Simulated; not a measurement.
# C5H9AlS: results and run times by method

C5H9AlS (SMILES CCC#[C][AlH][S]C) has 16 atoms, and is taken here as neutral and with spin multiplicity 1. A run at the CCSD(T)/def2-SVP level (151 basis functions) took 29 s, on 4 threads of an Arm Neoverse V1. Every run below took under a minute.

Neighbour distances include: Al–S 2.18 Å, C–S 1.84 Å, Al–C 1.90 Å, C–C 1.23 to 1.53 Å. Single points, computed with an electronic-structure code. Each run used 4 threads of an Arm Neoverse V1.

| Method | Basis | Energy (hartree) | Correlation energy (hartree) | Wall time | Notes |
| --- | --- | --- | --- | --- | --- |
| MP2 | def2-TZVPP (365 functions) | −835.19849 | −1.07272 | 10 s | 15 frozen orbitals |
| CCSD(T) | def2-SVP (151 functions) | −834.66207 | −0.97384 | 29 s | 15 frozen orbitals |

No cost ratio is given, since the runs differ in settings.

Another geometry was used too. Neighbour distances include: Al–S 2.21 Å, C–S 1.84 Å, Al–C 1.93 Å, C–C 1.22 to 1.53 Å. Single point, run with an electronic-structure code. Settings: def2-SVP (151 functions); no search from other starts. r²SCAN-D4 took 2.2 s on 4 threads of an Arm Neoverse V1. Result: energy −836.03935 hartree.

The CCSD(T)/def2-SVP run was launched with `dft run input.yaml --threads 4 --pin off --max-ram 7830MiB --events-out events.jsonl --progress --plain --runs-dir runs`.

Times are wall-clock times, each measured once on a shared host, where other jobs can slow it. The times of the program are those of a development build of December 2026. Unless noted, its times include a search for a lower state from other starts. Results belong to these settings; their convergence is not shown here.
